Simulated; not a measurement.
# C10H21AgS: results and run times by method

C10H21AgS has 33 atoms, and is taken here with a charge of −1 and with spin multiplicity 2. A run at the PBE0-D4/def2-SVP level (294 basis functions) took 26 s, on 4 threads of an Arm Neoverse V2.

Neighbour distances: Ag–S 2.34 Å, C–S 1.84 Å, C–C 1.53 to 1.54 Å, C–H 1.11 to 1.12 Å. Single points, run with an electronic-structure code. Settings: def2-SVP (294 functions); unrestricted; no search from other starts; core potential. Hardware for each run: 4 threads of an Arm Neoverse V2.
- PBE-D4 (started from an earlier run): 12 s; energy −937.81839 hartree
- revPBE-D4 (started from an earlier run): 12 s; energy −938.46625 hartree
- PBE0-D4: 26 s; energy −937.91511 hartree

No ratio to PBE-D4 is drawn for PBE0-D4, since the runs differ in settings. The highest filled level lies above zero in at least one run, where the extra charge is then held only by the finite basis.

The PBE0-D4 run was launched with `dft run in.yaml --threads 4 --pin off --events-out ev --progress --plain --max-ram 6963MiB`.

Times are wall-clock times, each measured once on a host shared with other jobs, which makes it rough. The program was a development build of December 2026, and later builds may differ in speed. The results hold for the settings shown, and need not be converged.
